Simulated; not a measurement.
# Cu3H3 at 9 levels of theory: results, times and hardware

Cu3H3 has 6 atoms, and is taken here with a charge of −1 and with spin multiplicity 4, which need not be its ground state. A run at the CCSD(T)/def2-SVPD level (126 basis functions) took 55 s, on 4 threads of an Arm Neoverse V2, building on an earlier run.

Neighbour distances: Cu–Cu 2.43 to 2.46 Å, Cu–H 1.55 to 1.65 Å. Single points, run with an electronic-structure code. Settings: unrestricted; no search from other starts; started from an earlier run. Each one ran with 4 threads of an Arm Neoverse V2.

| Method | Basis | Energy (hartree) | Correlation energy (hartree) | Wall time | Notes |
| --- | --- | --- | --- | --- | --- |
| LDA | def2-TZVPD (171 functions) | −4915.06441 | – | 2.0 s |  |
| PBE-D4 | def2-TZVPD (171 functions) | −4922.63913 | – | 4.3 s |  |
| r²SCAN-D4 | def2-TZVPD (171 functions) | −4923.32754 | – | 11 s |  |
| PBE0-D4 | def2-TZVPD (171 functions) | −4922.60764 | – | 8.0 s |  |
| r²SCAN0-D4 | def2-TZVPD (171 functions) | −4923.14740 | – | 14 s |  |
| PBE-QIDH | def2-TZVPD (171 functions) | −4921.72267 | – | 15 s | 27 frozen orbitals |
| MP2 | def2-TZVPD (171 functions) | −4919.77200 | −1.28182 | 7.5 s | 27 frozen orbitals |
| RPA@PBE | def2-TZVPD (171 functions) | −4920.05239 | −1.77414 | 7.0 s | 27 frozen orbitals |
| CCSD(T) | def2-SVPD (126 functions) | −4918.74778 | −0.94367 | 55 s | 27 frozen orbitals |

No ratio to PBE-D4/def2-TZVPD is drawn for the higher levels, because of different settings or a start from an earlier run. The highest filled level lies above zero in at least one run, where the extra charge is then held only by the finite basis. The T1 diagnostic reaches 0.062, so coupled cluster is less dependable here than usual.

The CCSD(T)/def2-SVPD run was launched with `dft run in.yaml --threads 4 --pin off --events-out ev --progress --plain --max-ram 3916MiB`.

Times are wall-clock times, each measured once on a host shared with other jobs, which makes it rough. The times of the program are those of a development build of December 2026. Results belong to these settings; their convergence is not shown here.
